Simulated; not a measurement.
# What PBE and CCSD(T) cost for CH9NSi2

CH9NSi2 has 13 atoms, and is taken here with a charge of +1 and with spin multiplicity 2. A run at the CCSD(T)/def2-TZVP level (190 basis functions) took 7.6 min, on 4 threads of an Arm Neoverse V2, building on an earlier run.

Neighbour distances: Si–N 1.75 Å, C–N 1.47 Å, Si–H 1.49 to 1.50 Å, C–H 1.10 to 1.11 Å. Single points, run with an electronic-structure code. Settings: def2-TZVP (190 functions); unrestricted; no search from other starts; started from an earlier run. Hardware for each run: 4 threads of an Arm Neoverse V2.
- PBE-D4: 3.0 s; energy −676.57931 hartree
- r²SCAN-D4: 7.0 s; energy −676.89860 hartree
- PBE0-D4: 4.2 s; energy −676.64795 hartree
- CCSD(T) (12 frozen orbitals): 7.6 min; energy −675.88428 hartree, correlation energy −0.66547 hartree

No ratio to PBE-D4 is drawn for r²SCAN-D4, PBE0-D4 or CCSD(T), because of different settings or a start from an earlier run.

The CCSD(T) run was launched with `dft run in.yaml --threads 4 --pin off --events-out ev --progress --plain --max-ram 3916MiB`.

Each time is the wall time of a single run on a shared host, where other jobs can slow it. The program was a development build of December 2026, and later builds may differ in speed. The results hold for the settings shown, and need not be converged.
